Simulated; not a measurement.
# CHAlSeSn at 2 levels of theory: results, times and hardware

CHAlSeSn has 5 atoms, and is taken here as neutral and with spin multiplicity 3, which need not be its ground state. A run at the CCSD(T)/def2-SVP level (95 basis functions) finished in 56 s, on 1 thread of an Arm Neoverse V1. Every run below took under a minute.

Neighbour distances include: Sn–Se 2.67 Å, Al–Sn 3.25 Å, Sn–C 2.22 Å, Al–Se 2.46 Å. Single points, computed with an electronic-structure code. Settings: unrestricted; core potential. Hardware for each run: 1 thread of an Arm Neoverse V1.
- MP2 (def2-TZVPP, 185 functions; 19 frozen orbitals): 42 s; energy −2894.35422 hartree, correlation energy −0.75361 hartree
- CCSD(T) (def2-SVP, 95 functions; 19 frozen orbitals): 56 s; energy −2893.68489 hartree, correlation energy −0.51778 hartree

No ratio is drawn from the two times, since the runs differ in settings.

The CCSD(T)/def2-SVP run was launched with `dft run input.yaml --threads 1 --pin off --max-ram 2610MiB --events-out events.jsonl --progress --plain --runs-dir runs`.

Each time is the wall time of a single run on a host shared with other jobs, which makes it rough. The times of the program are those of a development build of December 2026. Unless noted, its times include a search for a lower state from other starts. Results belong to these settings; their convergence is not shown here.
